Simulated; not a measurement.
# BeY32N32: results and run times by method

The system is a supercell of composition BeY32N32. A run at the HSE06 level (65 atoms, 1×1×1 shifted k mesh) took 17 s, on one NVIDIA GB200 GPU and 8 threads of an Arm Neoverse V2. Every run below took under a minute.

Cell: 65 atoms, edges of 9.713 Å, angles of 90°, 14.10 Å³ per atom. Single point with forces, populations and analysis of states, computed with an electronic-structure code. Settings: plane waves to 420 eV with PAW; a 1×1×1 shifted k mesh; no spin polarisation; symmetry off. HSE06 took 17 s on one NVIDIA GB200 GPU and 8 threads of an Arm Neoverse V2. Result: gap 0.34 eV, largest force 0.091 eV/Å.

At one k point in this cell, the results of HSE06 may be off.

Starting cell: 65 atoms, edges of 9.713 Å, angles of 90°, 14.10 Å³ per atom. Its atoms' positions may differ from those above. Relaxation of the atoms, computed with an electronic-structure code. Further output: populations. Settings: plane waves to 420 eV with PAW; a 1×1×1 shifted k mesh; no spin polarisation; symmetry off. PBEsol took 4.0 s on one NVIDIA GB200 GPU and 8 threads of an Arm Neoverse V2. Result: gap 0.10 eV.

The HSE06 run was launched with `dft run in.yaml --threads 8 --pin off --max-ram 118750MiB --runs-dir r --events-out ev --progress --plain --backend cuda --devices 0, --max-vram 170GiB`.

Each time is the wall time of a single run on a shared host, where other jobs can slow it. Other jobs may have used the GPU too. The times of the program are those of a development build of December 2026. Gaps lie between the cell's highest filled and lowest empty level on the k mesh. The results hold for the settings shown, and need not be converged.
